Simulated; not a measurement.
# Al3As3: results and run times by method

Al3As3 has 6 atoms, and is taken here with a charge of −1 and with spin multiplicity 2. A run at the MP2/def2-TZVPD level (291 basis functions) took 36 s, on 4 threads of an Arm Neoverse V2, building on an earlier run. Every run below took under a minute.

Neighbour distances: As–As 2.51 to 2.52 Å, Al–As 2.45 to 2.98 Å, Al–Al 2.64 Å. Single points, computed with an electronic-structure code. Settings: def2-TZVPD (291 functions); unrestricted; no search from other starts; started from an earlier run. Hardware for each run: 4 threads of an Arm Neoverse V2.

| Method | Energy (hartree) | Correlation energy (hartree) | Wall time | Notes |
| --- | --- | --- | --- | --- |
| PBE-D4 | −7433.75726 | – | 14 s | also forces |
| r²SCAN-D4 | −7435.03267 | – | 38 s |  |
| PBE0-D4 | −7434.00003 | – | 25 s |  |
| MP2 | −7429.51648 | −1.01788 | 36 s | 42 frozen orbitals |

No ratio to PBE-D4 is drawn for r²SCAN-D4, PBE0-D4 or MP2, since the runs differ in settings. ⟨S²⟩ of the unrestricted determinant reaches 1.03, against 0.75 for a pure spin state.

The MP2 run was launched with `dft run in.yaml --threads 4 --pin off --events-out ev --progress --plain --max-ram 4787MiB`.

Each time is the wall time of a single run on a shared host, where other jobs can slow it. The program was a development build of December 2026, and later builds may differ in speed. Results belong to these settings; their convergence is not shown here.
